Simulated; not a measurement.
# C4H12AgOP: results and run times by method

C4H12AgOP (SMILES C[O][Ag-][P+](C)(C)C) has 19 atoms, and is taken here as neutral and with spin multiplicity 3, which need not be its ground state. A run at the r²SCAN50-D4/def2-TZVP level (304 basis functions) needed 34 s, on one NVIDIA H100 GPU and 4 threads of an AMD EPYC 7R13 (Zen 3). Every run below took under a minute.

Neighbour distances include: Ag–P 2.29 Å, Ag–O 1.99 Å, C–P 1.82 Å, C–O 1.38 Å. Single points, run with an electronic-structure code. Settings: unrestricted.
- PBEsol-D3(BJ)-ATM (STO-3G, 73 functions): 11 s on 4 threads of an AMD EPYC 7R13 (Zen 3); energy −5712.86379 hartree
- r²SCAN50-D4 (def2-TZVP, 304 functions; core potential; also forces): 34 s on one NVIDIA H100 GPU and 4 threads of an AMD EPYC 7R13 (Zen 3); energy −722.95470 hartree, dipole 2.43 D

No ratio is drawn from the two times, since the runs differ in hardware and settings.

The r²SCAN50-D4/def2-TZVP run was launched with `dft run in.yaml --threads 4 --pin off --events-out ev --progress --plain --max-ram 66560MiB --backend cuda --devices 0, --max-vram 37GiB`.

Each time is the wall time of a single run on a host shared with other jobs, which makes it rough. Other jobs may have used the GPU too. The program was a development build of December 2026, and later builds may differ in speed. Unless noted, its times include a search for a lower state from other starts. Results belong to these settings; their convergence is not shown here.
